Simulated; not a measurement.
# What PBE and PBE0 cost for C9H24GeSi

C9H24GeSi has 35 atoms, and is taken here with a charge of +1 and with spin multiplicity 2. A run at the PBE0-D4/def2-SVP level (296 basis functions) finished in 36 s, on 4 threads of an Arm Neoverse V1. Every run below took under a minute.

Neighbour distances include: Ge–Si 2.40 Å, Ge–C 1.99 Å, Si–C 1.90 Å, C–C 1.53 Å. Single points, run with an electronic-structure code. Settings: def2-SVP (296 functions); unrestricted; no search from other starts. Each one ran with 4 threads of an Arm Neoverse V1.
- PBE-D4 (started from an earlier run): 20 s; energy −2722.09523 hartree
- PBE0-D4: 36 s; energy −2722.25288 hartree

No ratio is drawn from the two times, since the runs differ in settings.

The PBE0-D4 run was launched with `dft run in.yaml --threads 4 --pin off --events-out ev --progress --plain --max-ram 6963MiB`.

Times are wall-clock times, each measured once on a host shared with other jobs, which makes it rough. The times of the program are those of a development build of December 2026. Results belong to these settings; their convergence is not shown here.
